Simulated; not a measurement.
# What PBE and PBE0 cost for C7H21N3Sn

C7H21N3Sn has 32 atoms, and is taken here with a charge of +1 and with spin multiplicity 2. A run at the PBE0-D4/def2-SVP level (271 basis functions) finished in 22 s, on 4 threads of an Intel Xeon 6975P-C (Granite Rapids).

Neighbour distances: Sn–N 2.06 Å, Sn–C 2.15 Å, C–N 1.44 to 1.45 Å, C–H 1.11 to 1.12 Å. Single points, computed with an electronic-structure code. Settings: def2-SVP (271 functions); unrestricted; no search from other starts; core potential. Each run used 4 threads of an Intel Xeon 6975P-C (Granite Rapids).
- BLYP-D4 (started from an earlier run): 8.5 s; energy −657.07898 hartree
- PBE-D4 (started from an earlier run): 9.0 s; energy −656.75396 hartree
- PBE0-D4: 22 s; energy −656.80884 hartree

No ratio to PBE-D4 is drawn for PBE0-D4, since the runs differ in settings.

The PBE0-D4 run was launched with `dft run in.yaml --threads 4 --pin off --events-out ev --progress --plain --max-ram 6963MiB`.

Each time is the wall time of a single run on a host shared with other jobs, which makes it rough. The times of the program are those of a development build of December 2026. The results hold for the settings shown, and need not be converged.
